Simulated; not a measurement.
# CH7GaOSi: results and run times by method

CH7GaOSi (SMILES [OH][GaH][CH2][SiH3]) has 11 atoms, and is taken here as neutral and with spin multiplicity 1. A run at the CCSD(T)/def2-TZVPP level (250 basis functions) needed 3.1 min, on 4 threads of an Arm Neoverse V1. Every run below took under five minutes.

Neighbour distances include: Ga–O 1.79 Å, Ga–C 1.97 Å, Si–C 1.87 Å, Ga–H 1.56 Å. Single points, computed with an electronic-structure code. Hardware for each run: 4 threads of an Arm Neoverse V1.

| Method | Basis | Energy (hartree) | Correlation energy (hartree) | HOMO–LUMO gap (eV) | Dipole (D) | Wall time | Notes |
| --- | --- | --- | --- | --- | --- | --- | --- |
| PBE-D4 | def2-TZVPP (250 functions) | −2331.39278 | – | 5.08 | 1.85 | 2.8 s | also forces |
| r²SCAN-D4 | def2-TZVPP (250 functions) | −2331.87628 | – | 5.63 | 1.93 | 6.0 s | also forces |
| PBE0-D4 | def2-TZVPP (250 functions) | −2331.47097 | – | 7.13 | – | 3.4 s |  |
| ωB97M-V | def2-TZVPP (250 functions) | −2331.79075 | – | 10.98 | 1.99 | 14 s | also forces |
| ωB97X-V | def2-TZVPP (250 functions) | −2331.71635 | – | 11.36 | – | 9.0 s |  |
| B2PLYP | def2-TZVPP (250 functions) | −2331.39919 | – | – | – | 6.0 s | 16 frozen orbitals |
| MP2 | def2-QZVPP (483 functions) | −2330.20440 | −1.07131 | – | – | 26 s | 16 frozen orbitals |
| CCSD(T) | def2-TZVPP (250 functions) | −2329.92517 | −0.84744 | – | – | 3.1 min | 16 frozen orbitals |

At the same numerical settings on the same kind of machine, r²SCAN-D4/def2-TZVPP took about 2.2 times as long as PBE-D4/def2-TZVPP, and ωB97M-V/def2-TZVPP about 4.9 times. No ratio to PBE-D4/def2-TZVPP is drawn for the other higher levels, since the runs differ in settings.

The CCSD(T)/def2-TZVPP run was launched with `dft run in.yaml --threads 4 --pin off --events-out ev --progress --plain --max-ram 10444MiB`.

Each time is the wall time of a single run on a host shared with other jobs, which makes it rough. The program was a development build of December 2026, and later builds may differ in speed. Unless noted, its times include a search for a lower state from other starts. The results hold for the settings shown, and need not be converged.
